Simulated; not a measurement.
The cost of calculations on Si46C48Bi

The system is a supercell of composition Si46C48Bi with a charge of −2 per cell. A run at the HSE06 level (95 atoms, 1×1×1 shifted k mesh) took 13 min, on 7 threads of an Arm Neoverse V2.

Starting cell: 95 atoms, edges of 9.234, 10.663 and 10.076 Å, angles of 90°, 10.44 Å³ per atom. Relaxation of the atoms, computed with an electronic-structure code. Further output: populations. Settings: plane waves to 420 eV with PAW; a 1×1×1 shifted k mesh; spin-polarised; symmetry off. PBEsol took 2.5 min on 7 threads of an Arm Neoverse V2. Result: gap 0.42 eV, net moment 1.00 μB.

Cell: 95 atoms, edges of 9.234, 10.663 and 10.076 Å, angles of 90°, 10.44 Å³ per atom. Its atoms' positions may differ from those above. Single point with forces, populations and analysis of states, run with an electronic-structure code. Settings: plane waves to 420 eV with PAW; a 1×1×1 shifted k mesh; spin-polarised; symmetry off. HSE06 took 13 min on 7 threads of an Arm Neoverse V2. Result: largest force 0.452 eV/Å.

At one k point in this cell, the results of HSE06 may be off.

The HSE06 run was launched with:
    dft run in.yaml --threads 7 --pin off --max-ram 26600MiB --runs-dir r --events-out ev --progress --plain

Each time is the wall time of a single run on a host shared with other jobs, which makes it rough. The program was a development build of December 2026, and later builds may differ in speed. With spin, its times can include a search for a lower state. Gaps lie between the cell's highest filled and lowest empty level on the k mesh. The results hold for the settings shown, and need not be converged.
